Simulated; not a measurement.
# How long does CCSDT(Q) take for Ge2O?

Ge2O has 3 atoms, and is taken here with a charge of +1 and with spin multiplicity 2. A run at the CCSDT(Q)/cc-pVDZ level (68 basis functions) finished in 2.0 min, on 1 thread of an Arm Neoverse V1. Every run below took under five minutes.

Neighbour distances: Ge–Ge 2.38 Å, Ge–O 1.63 Å. Single points, computed with an electronic-structure code. Settings: cc-pVDZ (68 functions). Each run used 1 thread of an Arm Neoverse V1.

| Method | Energy (hartree) | Correlation energy (hartree) | Wall time | Notes |
| --- | --- | --- | --- | --- |
| PBE | −4228.12854 | – | 17 s | unrestricted |
| r²SCAN | −4228.75485 | – | 18 s | unrestricted; also forces |
| HF | −4225.19633 | – | 20 s | unrestricted |
| B3LYP | −4228.90711 | – | 8.5 s | unrestricted |
| CAM-B3LYP | −4229.02255 | – | 8.0 s | unrestricted |
| ωB97M-V | −4228.57040 | – | 42 s | unrestricted; also forces |
| PBE-QIDH | −4227.40218 | – | 15 s | 29 frozen orbitals; unrestricted |
| MP2 | −4225.46582 | −0.26949 | 28 s | 29 frozen orbitals; unrestricted |
| RPA@PBE | −4225.66685 | −0.54231 | 21 s | 29 frozen orbitals; unrestricted |
| CCSD(T) | −4225.55031 | −0.36854 | 59 s | 29 frozen orbitals; restricted open-shell; also forces |
| CCSDT(Q) | −4225.55260 | −0.37082 | 2.0 min | 29 frozen orbitals; restricted open-shell |

No ratio to PBE is drawn for the higher levels, because of different settings or searches for a lower state. ⟨S²⟩ of the unrestricted determinant reaches 1.48, against 0.75 for a pure spin state. CCSDT(Q) lies 2.29 millihartree below CCSD(T). The T1 diagnostic reaches 0.048, so coupled cluster is less dependable here than usual.

The CCSDT(Q) run was launched with `dft run in.yaml --threads 1 --pin off --events-out ev --progress --plain --max-ram 2393MiB`.

Times are wall-clock times, each measured once on a shared host, where other jobs can slow it. The program was a development build of December 2026, and later builds may differ in speed. Unless noted, its times include a search for a lower state from other starts. Results belong to these settings; their convergence is not shown here.
